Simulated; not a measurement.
# MgS3 at 4 levels of theory: results, times and hardware

The system is a crystal of composition MgS3. A run at the HSE06 level (4 atoms, 4×4×6 k mesh) took 66 s, on one NVIDIA H100 GPU and 2 threads of an AMD EPYC 7R13 (Zen 3). Every run below took under five minutes.

Cell: 4 atoms, space group Pmm2, edges of 4.231, 4.830 and 3.664 Å, angles of 90°, 18.72 Å³ per atom. Single points with forces and stress, computed with an electronic-structure code. Settings: no spin polarisation.
- PBE (plane waves to 420 eV with PAW; 4×4×6 mesh): 3.4 s on 1 thread of an Intel Xeon Platinum 8488C (Sapphire Rapids); no gap, pressure 0.7 GPa, largest force 0.685 eV/Å
- r²SCAN (plane waves to 500 eV with PAW; 6×6×7 mesh; also bands on a path): 26 s on 2 threads of an Arm Neoverse V1; no gap, pressure −0.1 GPa, largest force 0.044 eV/Å
- HSE06 (plane waves to 420 eV with PAW; 4×4×6 mesh; also bands on a path): 66 s on one NVIDIA H100 GPU and 2 threads of an AMD EPYC 7R13 (Zen 3); pressure −1.6 GPa, largest force 0.587 eV/Å
- PBE0 (plane waves to 420 eV with PAW; 4×4×6 mesh; also fields on a grid): 20 s on one NVIDIA H100 GPU and 2 threads of an AMD EPYC 7R13 (Zen 3); pressure −1.7 GPa, largest force 0.586 eV/Å

No ratio to PBE is drawn for r²SCAN, HSE06 or PBE0, since the runs differ in hardware and settings.

The starting cell is the same as above. Relaxations of cell and atoms, run with an electronic-structure code. Settings: plane waves to 420 eV with PAW; no spin polarisation.
- PBE (4×4×6 mesh): 19 s on 1 thread of an Intel Xeon Platinum 8488C (Sapphire Rapids); relaxed volume 18.89 Å³/atom, no gap
- PBE0 (4×4×4 mesh): 1.8 min on one NVIDIA H100 GPU and 2 threads of an AMD EPYC 7R13 (Zen 3); relaxed volume 18.31 Å³/atom

No cost ratio is given, since the runs differ in hardware and settings.

The r²SCAN run was launched with `dft run input.yaml --threads 2 --pin off --max-ram 5632MiB --backend cpu --events-out ev --progress --plain --runs-dir out`.

Times are wall-clock times, each measured once on a shared host, where other jobs can slow it. Other jobs may have used the GPU too. The times of the program are those of a development build of December 2026. Results belong to these settings; their convergence is not shown here.
